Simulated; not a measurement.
# Timings for Sr3SiO: PBE, HSE06 and more

The system is a crystal of composition Sr3SiO. A run at the HSE06 level (5 atoms, 4×4×4 k mesh) took 65 s, on one NVIDIA H100 GPU and 2 threads of an AMD EPYC 7R13 (Zen 3). Every run below took under five minutes.

Cell: 5 atoms, space group Pm-3m, edges of 5.036 Å, angles of 90°, 25.54 Å³ per atom. Single points with forces and stress, run with an electronic-structure code. Settings: no spin polarisation.

| Method | Basis | k mesh | Gap (eV) | Pressure (GPa) | Wall time | Hardware | Notes |
| --- | --- | --- | --- | --- | --- | --- | --- |
| PBE | PAW, 420 eV | 6×6×6 | none | 0.6 | 3.4 s | 2 threads, AMD EPYC 7R13 (Zen 3) | also bands on a path and fields on a grid |
| r²SCAN | PAW, 500 eV | 4×4×4 | 0.08 | 0.0 | 2.0 s | 4 threads, Arm Neoverse V2 |  |
| HSE06 | PAW, 420 eV | 4×4×4 | 0.28 | −0.1 | 65 s | 1 × NVIDIA H100 + 2 threads, AMD EPYC 7R13 (Zen 3) | also bands on a path and fields on a grid |
| PBE0 | PAW, 420 eV | 4×4×4 | 0.86 | −0.2 | 64 s | 1 × NVIDIA H100 + 2 threads, AMD EPYC 7R13 (Zen 3) | also bands on a path |

No ratio to PBE is drawn for r²SCAN, HSE06 or PBE0, since the runs differ in hardware and settings.

Starting cell: 5 atoms, space group Pm-3m, edges of 5.056 Å, angles of 90°, 25.86 Å³ per atom. Relaxations of cell and atoms, run with an electronic-structure code. Settings: a 4×4×4 k mesh; no spin polarisation. Hardware for each run: 2 threads of an AMD EPYC 7R13 (Zen 3).

| Method | Basis | Relaxed volume (Å³/atom) | Gap (eV) | Wall time | Notes |
| --- | --- | --- | --- | --- | --- |
| PBEsol | PAW, 420 eV | 24.77 | none | 3.9 s | also fields on a grid |
| r²SCAN | PAW, 500 eV | 25.54 | 0.08 | 7.9 s |  |

No ratio is drawn from the two times, since the runs differ in settings.

The r²SCAN (relaxation) run was launched with `dft run input.yaml --threads 2 --pin off --max-ram 20275MiB --backend cpu --events-out ev --progress --plain --runs-dir out`.

Times are wall-clock times, each measured once on a host shared with other jobs, which makes it rough. Other jobs may have used the GPU too. The program was a development build of December 2026, and later builds may differ in speed. Gaps are read on the k mesh, which can miss the band edges. The results hold for the settings shown, and need not be converged.
